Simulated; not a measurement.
What PBE and B2PLYP cost for C7H16CuN2P

C7H16CuN2P has 27 atoms, and is taken here with a charge of +1 and with spin multiplicity 2. A run at the B2PLYP/6-31G* level (210 basis functions) finished in 57 s, on one NVIDIA H100 GPU and 2 threads of an AMD EPYC 7R13 (Zen 3). Every run below took under a minute.

Neighbour distances include: Cu–P 2.13 Å, Cu–N 1.92 Å, C–N 1.33 to 1.45 Å, C–C 1.41 to 1.51 Å. Single points, run with an electronic-structure code. Settings: unrestricted. Each one ran with one NVIDIA H100 GPU and 2 threads of an AMD EPYC 7R13 (Zen 3).

Method   Basis                      Energy (hartree)  Wall time  Notes
PBE-D4   def2-TZVP (457 functions)  −2366.83131       5.5 s      no search from other starts; density fitting; started from an earlier run
PBE0-D4  def2-TZVP (457 functions)  −2366.88715       5.5 s      no search from other starts; density fitting
B2PLYP   6-31G* (210 functions)     −2366.34099       57 s       19 frozen orbitals; also forces

No ratio to PBE-D4/def2-TZVP is drawn for PBE0-D4/def2-TZVP or B2PLYP/6-31G*, since the runs differ in settings.

The B2PLYP/6-31G* run was launched with:
    dft run in.yaml --threads 2 --pin off --events-out ev --progress --plain --max-ram 22528MiB --backend cuda --devices 0, --max-vram 18GiB

Times are wall-clock times, each measured once on a host shared with other jobs, which makes it rough. Other jobs may have used the GPU too. The program was a development build of December 2026, and later builds may differ in speed. Unless noted, its times include a search for a lower state from other starts. Results belong to these settings; their convergence is not shown here.
